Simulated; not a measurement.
# MgTe2: results and run times by method

The system is a crystal of composition MgTe2. A relaxation of cell and atoms at the r²SCAN+rVV10 level (6 atoms, 4×4×6 k mesh) took 36 s, on 2 threads of an Intel Xeon 6975P-C (Granite Rapids). Every run below took under five minutes.

Starting cell: 6 atoms, space group P4_2/mnm, edges of 6.561, 6.561 and 4.274 Å, angles of 90°, 30.66 Å³ per atom. Relaxation of cell and atoms, computed with an electronic-structure code. Settings: plane waves to 500 eV with PAW; a 4×4×6 k mesh; no spin polarisation. r²SCAN+rVV10 took 36 s on 2 threads of an Intel Xeon 6975P-C (Granite Rapids). Result: relaxed volume 31.22 Å³/atom, no gap.

Starting cell: 6 atoms, space group P1, edges of 6.722, 6.616 and 4.328 Å, angles of 88.5°, 91.3° and 89.4°, 32.06 Å³ per atom. Relaxation of cell and atoms, run with an electronic-structure code. Settings: plane waves to 420 eV with PAW; a 4×4×4 k mesh; no spin polarisation. PBEsol took 3.3 min on 2 threads of an Intel Xeon 6975P-C (Granite Rapids). Result: relaxed volume 29.83 Å³/atom, no gap.

The r²SCAN+rVV10 run was launched with `dft run input.yaml --threads 2 --pin off --max-ram 2211MiB --backend cpu --events-out ev --progress --plain --runs-dir out`.

Each time is the wall time of a single run on a host shared with other jobs, which makes it rough. The program was a development build of December 2026, and later builds may differ in speed. The results hold for the settings shown, and need not be converged.
